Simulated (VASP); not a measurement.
# How long does r²SCAN take for EuRuO3?

The system is a crystal of composition EuRuO3. A run at the r²SCAN+U level (5 atoms, 9×9×9 k mesh) took 22 min in VASP, with 1 MPI rank on an AMD EPYC (Zen 5).

Cell: 5 atoms, space group Pm-3m, edges of 3.985 Å, angles of 90°, 12.65 Å³ per atom. Single points with populations, computed with VASP 6.6.1. Settings: spin-polarised.

| Method | Basis | k mesh | Gap (eV) | Pressure (GPa) | Net moment (μB) | Wall time | Hardware | Notes |
| --- | --- | --- | --- | --- | --- | --- | --- | --- |
| LDA | PAW (Eu, O, Ru_pv), 600 eV | 6×6×6 | none | −16.4 | 5.79 | 1.7 min | 1 MPI rank, Intel Xeon |  |
| PBE | PAW (Eu, O, Ru_pv), 520 eV | 7×7×7 | none | −4.4 | 6.95 | 3.1 min | 1 MPI rank, Intel Xeon Platinum 8488C (Sapphire Rapids) | also fields on a grid |
| r²SCAN+U | PAW (Eu, O, Ru_pv), 800 eV | 9×9×9 | none | −5.8 | 4.76 | 22 min | 1 MPI rank, AMD EPYC (Zen 5) | U = 3 eV on Eu |

No ratio to PBE is drawn for r²SCAN+U, since the runs differ in hardware and settings. The time of r²SCAN+U includes a first step with PBE, which took 7.9 min.

Each step of the r²SCAN+U run was launched with `mpirun -np 1 vasp_std > vasp.out`.

Each time is the wall time of a single run on a shared host, where other jobs can slow it. Results belong to these settings; their convergence is not shown here.
